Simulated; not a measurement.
# What PBE and CCSD(T) cost for C2H4AlB

C2H4AlB (SMILES C#C[BH][AlH2]) has 8 atoms, and is taken here as neutral and with spin multiplicity 1. A run at the CCSD(T)/def2-TZVPP level (191 basis functions) needed 37 s, on 2 threads of an Arm Neoverse V2. Every run below took under a minute.

Neighbour distances include: Al–B 2.12 Å, C–C 1.21 Å, B–C 1.50 Å, Al–H 1.59 Å. Single points, computed with an electronic-structure code. Settings: def2-TZVPP (191 functions). Each one ran with 2 threads of an Arm Neoverse V2.

| Method | Energy (hartree) | Correlation energy (hartree) | HOMO–LUMO gap (eV) | Wall time | Notes |
| --- | --- | --- | --- | --- | --- |
| PBE-D4 | −345.53953 | – | – | 1.9 s |  |
| r²SCAN-D4 | −345.72904 | – | – | 4.0 s |  |
| B3LYP-D4 | −345.87115 | – | – | 2.3 s |  |
| PBE0-D4 | −345.57450 | – | 4.42 | 2.5 s |  |
| ωB97M-V | −345.75659 | – | – | 7.0 s |  |
| CCSD(T) | −345.14260 | −0.53155 | – | 37 s | 8 frozen orbitals |

At the same numerical settings on the same kind of machine, r²SCAN-D4 took about 2.1 times as long as PBE-D4, ωB97M-V about 3.8 times and CCSD(T) about 20 times.

Neighbour distances at the start include: Al–B 2.09 Å, C–C 1.21 Å, B–C 1.49 Å, Al–H 1.57 Å. Geometry optimisations, run with an electronic-structure code.

| Method | Basis | Energy (hartree) | Dipole (D) | Wall time | Hardware |
| --- | --- | --- | --- | --- | --- |
| r²SCAN | def2-SVP (80 functions) | −345.52729 | 1.06 | 43 s | 2 threads, Arm Neoverse V1 |
| PBE0-D4 | def2-TZVP (154 functions) | −345.57360 | 1.01 | 58 s | 2 threads, Arm Neoverse V2 |

No ratio is drawn from the two times, since the runs differ in hardware and settings.

The CCSD(T)/def2-TZVPP run was launched with `dft run in.yaml --threads 2 --pin off --events-out ev --progress --plain --max-ram 4352MiB`.

Times are wall-clock times, each measured once on a host shared with other jobs, which makes it rough. The times of the program are those of a development build of December 2026. Unless noted, its times include a search for a lower state from other starts. The results hold for the settings shown, and need not be converged.
